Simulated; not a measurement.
# How long does r²SCAN take for TlSn?

The system is a crystal of composition TlSn. A run at the r²SCAN level (4 atoms, 8×8×8 k mesh) needed 12 s, on 1 thread of an Intel Xeon at 2.7 GHz.

Starting cell: 4 atoms, space group Fd-3m, edges of 5.677 Å, angles of 60°, 32.34 Å³ per atom. Relaxation of cell and atoms, run with an electronic-structure code. Settings: plane waves to 420 eV with PAW; a 4×4×4 k mesh; no spin polarisation. PBE took 6.2 s on 1 thread of an Intel Xeon at 2.7 GHz. Result: relaxed volume 30.54 Å³/atom, no gap.

Another cell: 4 atoms, space group Fd-3m, edges of 5.507 Å, angles of 60°, 29.53 Å³ per atom. Single point with forces and stress, run with an electronic-structure code. Settings: plane waves to 500 eV with PAW; an 8×8×8 k mesh; no spin polarisation. r²SCAN took 12 s on 1 thread of an Intel Xeon at 2.7 GHz. Result: no gap, pressure −1.0 GPa.

The r²SCAN run was launched with `dft run input.yaml --threads 1 --pin off --max-ram 2560MiB --backend cpu --events-out ev --progress --plain --runs-dir out`.

Times are wall-clock times, each measured once on a host shared with other jobs, which makes it rough. The program was a development build of December 2026, and later builds may differ in speed. The results hold for the settings shown, and need not be converged.
